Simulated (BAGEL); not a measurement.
# What HF and B3LYP cost for C3H7O

C3H7O has 11 atoms, and is taken here with a charge of +1 and with spin multiplicity 1. A run at the B3LYP/cc-pVDZ level (91 basis functions) took 10 s in BAGEL, on 1 thread of an Arm Neoverse V1. Every run below took under a minute.

Neighbour distances: C–O 1.38 Å, C–C 1.49 Å, O–H 0.96 Å, C–H 1.09 to 1.10 Å. Single points, run with BAGEL 1.2.2. Settings: cc-pVDZ (91 functions); density fitting with qzvpp-jkfit. Hardware for each run: 1 thread of an Arm Neoverse V1.
- HF: 1.1 s; energy −192.28040 hartree, HOMO–LUMO gap 15.76 eV
- B3LYP: 10 s; energy −193.46927 hartree, HOMO–LUMO gap 7.13 eV
- PBE0: 9.9 s; energy −193.24280 hartree, HOMO–LUMO gap 7.61 eV

No ratio to HF is drawn for B3LYP or PBE0, because of a very short run.

The B3LYP run was launched with `BAGEL_NUM_THREADS=1 BAGEL input.json > input.out`.

Times are wall-clock times, each measured once on a shared host, where other jobs can slow it. The results hold for the settings shown, and need not be converged.
